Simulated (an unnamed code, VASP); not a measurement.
# What PBE and HSE06 cost for In4SbAs3

The system is a crystal of composition In4SbAs3. A run at the HSE06 level (8 atoms, 6×6×2 k mesh) took 11 min in the unnamed code, on 4 threads of an Arm Neoverse N1.

Cell: 8 atoms, space group P3m1, edges of 4.390, 4.390 and 14.456 Å, angles of 90°, 90° and 120°, 30.16 Å³ per atom. Single points with forces, stress and bands on a path, run with the unnamed code. Settings: a 6×6×2 k mesh; no spin polarisation. Each one ran with 4 threads of an Arm Neoverse N1.
- PBE (plane waves to 420 eV with PAW): 39 s; no gap, pressure 1.8 GPa, largest force 0.046 eV/Å
- r²SCAN (plane waves to 500 eV with PAW): 27 s; no gap, pressure 0.0 GPa, largest force 0.001 eV/Å
- HSE06 (plane waves to 420 eV with PAW): 11 min; no gap, pressure −0.1 GPa, largest force 0.027 eV/Å

No ratio to PBE is drawn for r²SCAN or HSE06, since the runs differ in settings.

Starting cell: 8 atoms, space group P3m1, edges of 4.447, 4.447 and 14.617 Å, angles of 90°, 90° and 120°, 31.29 Å³ per atom. Relaxation of cell and atoms, computed with VASP 6.6.1. Settings: plane waves to 600 eV with PAW (As, In_d, Sb); a 6×6×2 k mesh; no spin polarisation; r²SCAN. Result: relaxed volume 30.16 Å³/atom, no gap.

The HSE06 run was launched with `dft run input.yaml --threads 4 --pin off --max-ram 6451MiB --backend cpu --events-out ev --progress --plain --runs-dir out`.

Times are wall-clock times, each measured once on a shared host, where other jobs can slow it. The times of the unnamed code are those of a development build of December 2026. The results hold for the settings shown, and need not be converged.
